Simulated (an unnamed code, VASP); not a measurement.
# As2TeS2 at 4 levels of theory: results, times and hardware

The system is a crystal of composition As2TeS2. A run at the HSE06 level (5 atoms, 4×4×4 k mesh) finished in 2.1 min in the unnamed code, on 4 threads of an Arm Neoverse V1.

Cell: 5 atoms, space group R-3m, edges of 9.520 Å, angles of 22.8°, 22.77 Å³ per atom. Single points with forces, stress and fields on a grid, computed with the unnamed code. Settings: no spin polarisation. Each run used 4 threads of an Arm Neoverse V1.

| Method | Basis | k mesh | Gap (eV) | Pressure (GPa) | Largest force (eV/Å) | Wall time | Notes |
| --- | --- | --- | --- | --- | --- | --- | --- |
| PBE | PAW, 420 eV | 6×6×6 | 0.87 | 2.0 | 0.099 | 2.8 s |  |
| r²SCAN | PAW, 500 eV | 8×8×8 | 0.73 | 0.9 | 0.037 | 13 s | also bands on a path |
| HSE06 | PAW, 420 eV | 4×4×4 | 1.37 | −1.1 | 0.366 | 2.1 min | also bands on a path |

No ratio to PBE is drawn for r²SCAN or HSE06, since the runs differ in settings.

The cell is the same as above. Single points with forces and stress, run with VASP 6.6.1. Settings: plane waves to 520 eV with PAW (As, S, Te); no spin polarisation.

| Method | k mesh | Gap (eV) | Pressure (GPa) | Largest force (eV/Å) | Hardware | Notes |
| --- | --- | --- | --- | --- | --- | --- |
| PBE | 8×8×8 | 0.64 | 2.1 | 0.043 | 1 MPI rank, Intel Xeon Platinum 8259CL (Cascade Lake) |  |
| r²SCAN | 8×8×8 | 0.73 | 0.8 | 0.045 | 1 MPI rank, AMD EPYC (Zen 5) |  |
| HSE06 | 4×4×4 | 1.35 | −1.6 | 0.386 | 1 MPI rank, AMD EPYC (Zen 5) | PRECFOCK = Fast |

The gap is 0.09 eV wider with r²SCAN than with PBE.

Starting cell: 5 atoms, space group R-3m, edges of 9.381 Å, angles of 23°, 22.22 Å³ per atom. Relaxation of cell and atoms, computed with the unnamed code. Settings: plane waves to 500 eV with PAW; an 8×8×8 k mesh; no spin polarisation. r²SCAN+rVV10 took 42 s on 2 threads of an AMD EPYC 9R45 (Zen 5). Result: relaxed volume 22.77 Å³/atom, gap 0.71 eV.

The HSE06 (unnamed code) run was launched with `dft run input.yaml --threads 4 --pin off --max-ram 4608MiB --backend cpu --events-out ev --progress --plain --runs-dir out`.

Times are wall-clock times, each measured once on a host shared with other jobs, which makes it rough. The times of the unnamed code are those of a development build of December 2026. Gaps are read on the k mesh, which can miss the band edges. The results hold for the settings shown, and need not be converged.
